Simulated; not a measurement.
# In2O3 at 2 levels of theory: results, times and hardware

The system is a periodic cell of composition In2O3. A run at the PBE0 level (80 atoms, 1×1×1 shifted k mesh) took 17 min, on 7 threads of an Arm Neoverse V2.

Cell: 80 atoms, space group P1, edges of 10.507 Å, angles of 90°, 14.50 Å³ per atom. Single points with forces, populations and analysis of states, run with an electronic-structure code. Settings: plane waves to 420 eV with PAW; a 1×1×1 shifted k mesh; no spin polarisation; symmetry off. Each one ran with 7 threads of an Arm Neoverse V2.
- PBEsol (also stress): 94 s; gap 1.00 eV, largest force 3.205 eV/Å
- PBE0: 17 min; gap 2.89 eV, largest force 3.450 eV/Å

No cost ratio is given, since the runs differ in settings. From PBEsol to PBE0 the gap goes from 1.00 to 2.89 eV. The forces show that the atoms are well away from equilibrium.

The PBE0 run was launched with `dft run in.yaml --threads 7 --pin off --max-ram 13300MiB --runs-dir r --events-out ev --progress --plain`.

Each time is the wall time of a single run on a host shared with other jobs, which makes it rough. The program was a development build of December 2026, and later builds may differ in speed. Gaps are read on the k mesh, which can miss the band edges. The results hold for the settings shown, and need not be converged.
